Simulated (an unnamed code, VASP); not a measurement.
# Si24NO46 at 3 levels of theory: results, times and hardware

The system is a supercell of composition Si24NO46 with a charge of +2 per cell. A run at the HSE06 level (71 atoms, 1×1×1 shifted k mesh) finished in 20 s in the unnamed code, on one NVIDIA GB200 GPU and 8 threads of an Arm Neoverse V2.

Cell: 71 atoms, edges of 9.902, 9.902 and 10.886 Å, angles of 90°, 90° and 120°, 13.02 Å³ per atom. Single points with forces, populations and analysis of states, computed with the unnamed code. Settings: a 1×1×1 shifted k mesh; spin-polarised; symmetry off. Each run used one NVIDIA GB200 GPU and 8 threads of an Arm Neoverse V2.

| Method | Basis | Gap (eV) | Largest force (eV/Å) | Net moment (μB) | Wall time |
| --- | --- | --- | --- | --- | --- |
| r²SCAN | PAW, 500 eV | 1.69 | 0.628 | 1.00 | 4.9 s |
| HSE06 | PAW, 420 eV | 2.97 | 0.902 | 1.00 | 20 s |

No cost ratio is given, since the runs differ in settings. The forces show that the atoms are well away from equilibrium.

The cell is the same as above. Single point with forces, stress, populations and fields on a grid, run with VASP 6.6.1. Settings: plane waves to 520 eV with PAW (N, O, Si); a 1×1×1 shifted k mesh; spin-polarised; symmetry off; PBEsol on one NVIDIA H100 GPU and 1 MPI rank on an AMD EPYC 7R13 (Zen 3). Result: largest force 0.078 eV/Å, net moment 1.00 μB.

The HSE06 run was launched with `dft run in.yaml --threads 8 --pin off --max-ram 118750MiB --runs-dir r --events-out ev --progress --plain --backend cuda --devices 0, --max-vram 170GiB`.

Each time is the wall time of a single run on a shared host, where other jobs can slow it. Other jobs may have used the GPU too. The unnamed code was a development build of December 2026, and later builds may differ in speed. With spin, its times can include a search for a lower state. Gaps lie between the cell's highest filled and lowest empty level on the k mesh. The 1×1×1 mesh is coarse, and a denser one would cost more. Results belong to these settings; their convergence is not shown here.
